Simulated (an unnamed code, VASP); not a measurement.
What PBE and G₀W₀@PBE cost for CaI2

The system is a crystal of composition CaI2. A run at the G₀W₀@PBE level (3 atoms, 4×4×4 k mesh) needed 18 min in the unnamed code, on 2 threads of an Arm Neoverse V2.

Cell: 3 atoms, space group Fm-3m, edges of 5.509 Å, angles of 60°, 39.41 Å³ per atom. Single points, run with the unnamed code. Settings: no spin polarisation.

Method      Basis        k mesh  Gap (eV)  Pressure (GPa)  Wall time  Hardware                    Notes
PBE         PAW, 420 eV  4×4×4   2.56      0.1             1.2 s      4 threads, Arm Neoverse N1  also forces and stress
r²SCAN      PAW, 500 eV  6×6×6   2.97      0.0             3.2 s      4 threads, Arm Neoverse V1  also forces, stress, bands on a path and fields on a grid
HF          PAW, 420 eV  4×4×4   9.12      3.5             65 s       2 threads, Arm Neoverse V2  also forces, stress and bands on a path
HSE06       PAW, 420 eV  4×4×4   3.47      −0.1            23 s       4 threads, Arm Neoverse N1  also forces and stress
PBE0        PAW, 420 eV  4×4×4   4.16      −0.1            55 s       2 threads, Arm Neoverse V2  also forces, stress and bands on a path
G₀W₀@HSE06  PAW, 420 eV  4×4×4   4.66      –               13 min     2 threads, Arm Neoverse V1  444 empty bands; screening to 140 eV; contour deformation
G₀W₀@LDA    PAW, 420 eV  4×4×4   4.22      –               3.6 min    2 threads, Arm Neoverse V1  444 empty bands; screening to 140 eV; contour deformation
G₀W₀@PBE    PAW, 420 eV  4×4×4   4.46      –               18 min     2 threads, Arm Neoverse V2  876 empty bands; screening to 220 eV; contour deformation

On like hardware and at like settings, HSE06 took about 19 times as long as PBE. No ratio to PBE is drawn for the other higher levels, since the runs differ in hardware and settings. The gap is 0.91 eV wider with HSE06 than with PBE. The 4.66 eV of G₀W₀@HSE06 is a quasiparticle gap; its starting point has 3.47 eV.

The cell is the same as above. Single points, run with VASP 6.6.1. Settings: no spin polarisation.

Method    Basis                   k mesh  Gap (eV)  Pressure (GPa)  Notes
PBE       PAW (Ca_sv, I), 500 eV  6×6×6   2.55      0.2
r²SCAN    PAW (Ca_sv, I), 550 eV  6×6×6   2.98      0.0             also fields on a grid
r²SCAN50  PAW (Ca_sv, I), 440 eV  4×4×4   5.89      −0.4            also fields on a grid

The starting cell is the same as above. Relaxation of cell and atoms, run with the unnamed code. Further output: fields on a grid. Settings: plane waves to 420 eV with PAW; a 4×4×4 k mesh; no spin polarisation. HSE06 took 52 s on 2 threads of an Arm Neoverse V2. Result: relaxed volume 39.29 Å³/atom, gap 3.46 eV.

Starting cell: 3 atoms, space group Fm-3m, edges of 5.518 Å, angles of 60°, 39.61 Å³ per atom. Relaxations of cell and atoms, run with the unnamed code. Settings: a 6×6×6 k mesh; no spin polarisation. Hardware for each run: 2 threads of an Arm Neoverse V2.

Method  Basis        Relaxed volume (Å³/atom)  Gap (eV)  Wall time  Notes
LDA     PAW, 420 eV  35.84                     2.13      5.9 s      also fields on a grid
r²SCAN  PAW, 500 eV  39.41                     2.97      9.6 s

No ratio is drawn from the two times, since the runs differ in settings.

The G₀W₀@PBE run was launched with:
    dft run input.yaml --threads 2 --pin off --max-ram 2211MiB --backend cpu --events-out ev --progress --plain --runs-dir out

Each time is the wall time of a single run on a shared host, where other jobs can slow it. The unnamed code was a development build of December 2026, and later builds may differ in speed. Gaps are read on the k mesh, which can miss the band edges. Results belong to these settings; their convergence is not shown here.
